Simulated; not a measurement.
# Timings for C32H20MnN4: PBE, B2PLYP and more

C32H20MnN4 has 57 atoms, and is taken here with a charge of −1 and with spin multiplicity 3, which need not be its ground state. A run at the B2PLYP/def2-SVP level (635 basis functions) took 30 s, on one NVIDIA H100 GPU and 2 threads of an AMD EPYC 7R13 (Zen 3), building on an earlier run.

Neighbour distances: Mn–N 1.99 to 2.01 Å, C–N 1.38 to 1.39 Å, C–C 1.36 to 1.49 Å, C–H 1.09 Å. Single points, computed with an electronic-structure code. Settings: def2-SVP (635 functions); unrestricted; no search from other starts; density fitting. Hardware for each run: one NVIDIA H100 GPU and 2 threads of an AMD EPYC 7R13 (Zen 3).

| Method | Energy (hartree) | Wall time | Notes |
| --- | --- | --- | --- |
| BLYP-D4 | −2600.14615 | 19 s | started from an earlier run |
| PBE-D4 | −2598.57691 | 12 s | started from an earlier run |
| r²SCAN-D4 | −2599.68546 | 17 s | started from an earlier run |
| B3LYP-D4 | −2600.63097 | 21 s | started from an earlier run |
| PBE0-D4 | −2598.65877 | 23 s |  |
| B2PLYP | −2598.65457 | 30 s | 41 frozen orbitals; started from an earlier run |

No ratio to PBE-D4 is drawn for the higher levels, because of different settings or a start from an earlier run. The highest filled level lies above zero in at least one run, where the extra charge is then held only by the finite basis. ⟨S²⟩ of the unrestricted determinant reaches 3.29, against 2.00 for a pure spin state.

The B2PLYP run was launched with `dft run in.yaml --threads 2 --pin off --events-out ev --progress --plain --max-ram 20480MiB --backend cuda --devices 0, --max-vram 18GiB`.

Times are wall-clock times, each measured once on a shared host, where other jobs can slow it. Other jobs may have used the GPU too. The program was a development build of December 2026, and later builds may differ in speed. Results belong to these settings; their convergence is not shown here.
